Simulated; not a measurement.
# Timings for CH2ClSi: PBE, CCSD(T) and more

CH2ClSi (SMILES C=[Si+]Cl) has 5 atoms, and is taken here with a charge of +1 and with spin multiplicity 1. A run at the CCSD(T)/def2-TZVPP level (143 basis functions) needed 10 s, on 2 threads of an Arm Neoverse V1. Every run below took under a minute.

Neighbour distances: Si–Cl 1.95 Å, Si–C 1.72 Å, C–H 1.09 Å. Single points, computed with an electronic-structure code. Settings: def2-TZVPP (143 functions). Hardware for each run: 2 threads of an Arm Neoverse V1.
- PBE-D4: 1.2 s; energy −788.29817 hartree
- r²SCAN-D4: 2.8 s; energy −788.59749 hartree
- B3LYP-D4: 1.7 s; energy −788.72002 hartree
- PBE0-D4: 1.6 s; energy −788.35622 hartree, HOMO–LUMO gap 3.93 eV
- ωB97M-V: 5.0 s; energy −788.61670 hartree
- CCSD(T) (11 frozen orbitals): 10 s; energy −787.65878 hartree, correlation energy −0.50307 hartree

At the same numerical settings on the same kind of machine, r²SCAN-D4 took about 2.2 times as long as PBE-D4, ωB97M-V about 4.0 times and CCSD(T) about 8.0 times.

The CCSD(T) run was launched with `dft run in.yaml --threads 2 --pin off --events-out ev --progress --plain --max-ram 4352MiB`.

Each time is the wall time of a single run on a shared host, where other jobs can slow it. The times of the program are those of a development build of December 2026. Unless noted, its times include a search for a lower state from other starts. Results belong to these settings; their convergence is not shown here.
